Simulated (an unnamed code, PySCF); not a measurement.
What r²SCAN and CCSD(T) cost for C5H6ClN

C5H6ClN (SMILES N#CC1CC(Cl)C1) has 13 atoms, and is taken here as neutral and with spin multiplicity 1. A run at the CCSD(T)/def2-SVP level (132 basis functions) took 19 s in the unnamed code, on 4 threads of an Arm Neoverse V1.

Neighbour distances: C–Cl 1.79 Å, C–N 1.16 Å, C–C 1.45 to 1.56 Å, C–H 1.10 Å. Single points, run with the unnamed code. Hardware for each run: 4 threads of an Arm Neoverse V1.

Method   Basis                       Energy (hartree)  Correlation energy (hartree)  Wall time  Notes
MP2      def2-TZVPP (312 functions)  −708.04424        −1.19325                      7.5 s      11 frozen orbitals
CCSD(T)  def2-SVP (132 functions)    −707.46800        −1.05288                      19 s       11 frozen orbitals

No cost ratio is given, since the runs differ in settings.

Another geometry was used too. Neighbour distances: C–Cl 1.78 Å, C–N 1.14 Å, C–C 1.44 to 1.55 Å, C–H 1.09 Å. NMR calculation with field gradients, computed with PySCF 2.14.0 (with in-house routines). Settings: def2-TZVP (259 functions); density fitting; PBE0. Result: mean C shielding 133.7 ppm, mean H shielding 28.80 ppm, HOMO–LUMO gap 8.85 eV.

Neighbour distances: C–Cl 1.78 Å, C–N 1.14 Å, C–C 1.44 to 1.55 Å, C–H 1.09 Å. Single point, run with the unnamed code. Settings: def2-SVP (132 functions); no search from other starts. r²SCAN-D4 took 3.3 s on 2 threads of an Arm Neoverse V1. Result: energy −708.54456 hartree, HOMO–LUMO gap 6.96 eV.

The CCSD(T)/def2-SVP run was launched with:
    dft run input.yaml --threads 4 --pin off --max-ram 7830MiB --events-out events.jsonl --progress --plain --runs-dir runs

Each time is the wall time of a single run on a host shared with other jobs, which makes it rough. The times of the unnamed code are those of a development build of December 2026. Unless noted, its times include a search for a lower state from other starts. Results belong to these settings; their convergence is not shown here.
